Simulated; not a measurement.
LaSi11O24 at 3 levels of theory: results, times and hardware

The system is a supercell of composition LaSi11O24. A run at the HSE06 level (36 atoms, 1×1×1 shifted k mesh) took 82 s, on 8 threads of an AMD EPYC 7R43 (Zen 3), building on an earlier run. Every run below took under five minutes.

Cell: 36 atoms, edges of 7.454, 7.454 and 10.042 Å, angles of 70.3°, 70.3° and 71.4°, 13.36 Å³ per atom. Single points with forces, run with an electronic-structure code. Settings: a 1×1×1 shifted k mesh; spin-polarised; total moment held. Each run used 8 threads of an AMD EPYC 7R43 (Zen 3).

Method  Basis                         Gap (eV)  Largest force (eV/Å)  Net moment (μB)  Wall time  Notes
PBE     PAW (an earlier set), 550 eV  0.16      0.020                 1.00             9.7 s
r²SCAN  PAW (an earlier set), 500 eV  0.25      0.540                 1.00             13 s
HSE06   PAW (an earlier set), 420 eV  0.82      1.075                 1.00             82 s       started from an earlier run; also populations, field gradients and analysis of states

No ratio to PBE is drawn for r²SCAN or HSE06, since the runs differ in settings. At one k point in this cell, the results of HSE06 may be off.

The HSE06 run was launched with:
    dft run input.yaml --threads 8 --pin off --max-ram 18841MiB --backend cpu --events-out ev --progress --plain --runs-dir out

Each time is the wall time of a single run on a shared host, where other jobs can slow it. The times of the program are those of a development build of December 2026. With spin, its times can include a search for a lower state. Gaps lie between the cell's highest filled and lowest empty level on the k mesh. The 1×1×1 mesh is coarse, and a denser one would cost more. Results belong to these settings; their convergence is not shown here.
